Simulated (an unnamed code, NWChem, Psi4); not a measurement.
# The cost of calculations on CH3AlO

CH3AlO has 6 atoms, and is taken here as neutral and with spin multiplicity 1. A run at the CCSD(T)/def2-TZVPP level (146 basis functions) needed 2.1 s in the unnamed code, on 4 threads of an Arm Neoverse V2, building on an earlier run.

Neighbour distances: Al–C 2.15 Å, C–O 1.12 Å, Al–H 1.59 Å. Single points, computed with the unnamed code. Settings: no search from other starts. Each run used 4 threads of an Arm Neoverse V2.

| Method | Basis | Energy (hartree) | Correlation energy (hartree) | HOMO–LUMO gap (eV) | Wall time | Notes |
| --- | --- | --- | --- | --- | --- | --- |
| PBE-D4 | def2-TZVP (117 functions) | −357.31195 | – | 3.88 | 0.45 s | started from an earlier run |
| r²SCAN-D4 | def2-TZVP (117 functions) | −357.49114 | – | 4.33 | 1.0 s | started from an earlier run |
| HF | 6-31G (37 functions) | −356.26327 | – | 13.27 | 0.10 s |  |
| B3LYP-D4 | def2-TZVP (117 functions) | −357.61666 | – | 5.67 | 0.50 s | started from an earlier run |
| BHLYP-D4 | def2-TZVP (117 functions) | −357.52685 | – | 8.49 | 0.55 s | started from an earlier run |
| r²SCANh-D4 | def2-TZVP (117 functions) | −357.48102 | – | 5.16 | 1.1 s | started from an earlier run |
| PBE-QIDH | def2-TZVP (117 functions) | −357.22356 | – | – | 0.75 s | 7 frozen orbitals; started from an earlier run |
| MP2 | def2-TZVP (117 functions) | −356.88223 | −0.44805 | – | 0.35 s | 7 frozen orbitals; started from an earlier run |
| RPA@PBE | def2-TZVP (117 functions) | −357.14887 | −0.75909 | – | 0.80 s | 7 frozen orbitals; started from an earlier run |
| CCSD(T) | def2-TZVPP (146 functions) | −356.93622 | −0.50156 | – | 2.1 s | 7 frozen orbitals; started from an earlier run |

No ratio to PBE-D4/def2-TZVP is drawn for the higher levels, because of different settings or a start from an earlier run.

Another geometry was used too. Neighbour distances: Al–C 2.09 Å, C–O 1.13 Å, Al–H 1.54 to 1.58 Å. Single points, run with Psi4 1.11. Hardware for each run: 1 thread of an Intel Xeon 6975P-C (Granite Rapids).

| Method | Basis | Energy (hartree) | Correlation energy (hartree) | HOMO–LUMO gap (eV) | Dipole (D) | Notes |
| --- | --- | --- | --- | --- | --- | --- |
| SVWN5 | def2-TZVP (117 functions) | −355.59855 | – | 3.85 | 1.08 |  |
| TPSS | def2-TZVP (117 functions) | −357.61496 | – | 4.33 | 1.37 | also forces |
| ωB97M-V | def2-TZVP (117 functions) | −357.51013 | – | 10.58 | 1.65 |  |
| B2PLYP | def2-TZVP (117 functions) | −357.36653 | – | – | – | 7 frozen orbitals |
| CCSD(T) | 3-21G (37 functions) | −354.65219 | −0.28388 | – | – | 7 frozen orbitals |

The geometry is the same as just above. Single points, run with NWChem 7.3.0.

| Method | Basis | Energy (hartree) | Correlation energy (hartree) | HOMO–LUMO gap (eV) | Dipole (D) | Hardware | Notes |
| --- | --- | --- | --- | --- | --- | --- | --- |
| MN15-L | def2-SVP (61 functions) | −357.15800 | – | 4.90 | 1.55 | 1 thread, AMD EPYC 7R43 (Zen 3) | also forces |
| HF | def2-SVP (61 functions) | −356.18663 | – | 13.22 | 1.88 | 1 thread, AMD EPYC 7B13 (Zen 3) | also forces |
| PBE0 | pcseg-1 (61 functions) | −357.22864 | – | – | 1.44 | 1 thread, AMD EPYC 7B13 (Zen 3) | also forces |
| CCSD(T) | 6-311G** (80 functions) | −356.82930 | −0.44003 | – | – | 1 thread, AMD EPYC 7B13 (Zen 3) | 7 frozen orbitals |

No ratio to MN15-L/def2-SVP is drawn for PBE0/pcseg-1 or CCSD(T)/6-311G**, since the runs differ in hardware and settings.

The CCSD(T)/def2-TZVPP run was launched with `dft run in.yaml --threads 4 --pin off --events-out ev --progress --plain --max-ram 3916MiB`.

Each time is the wall time of a single run on a shared host, where other jobs can slow it. The unnamed code was a development build of December 2026, and later builds may differ in speed. The results hold for the settings shown, and need not be converged.
